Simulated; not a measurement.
# Timings for CAlOTe: HF and r²SCAN

CAlOTe (SMILES [C-]#[Te+2][Al-2]=[O]) has 4 atoms, and is taken here with a charge of −1 and with spin multiplicity 1. A run at the r²SCAN-D4/def2-SVPD level (102 basis functions) finished in 3.6 s, on 1 thread of an Arm Neoverse V2. Every run below took under ten seconds.

Neighbour distances: Al–Te 2.72 Å, C–Te 1.94 Å, Al–O 1.59 Å. Single points, computed with an electronic-structure code. Hardware for each run: 1 thread of an Arm Neoverse V2.
- r²SCAN-D4 (def2-SVPD, 102 functions; no search from other starts; core potential): 3.6 s; energy −623.56347 hartree
- HF (STO-3G, 46 functions): 0.72 s; energy −6896.96132 hartree

No ratio is drawn from the two times, since the runs differ in settings.

The r²SCAN-D4/def2-SVPD run was launched with `dft run input.yaml --threads 1 --pin off --max-ram 2610MiB --events-out events.jsonl --progress --plain --runs-dir runs`.

Times are wall-clock times, each measured once on a shared host, where other jobs can slow it. The times of the program are those of a development build of December 2026. Unless noted, its times include a search for a lower state from other starts. Results belong to these settings; their convergence is not shown here.
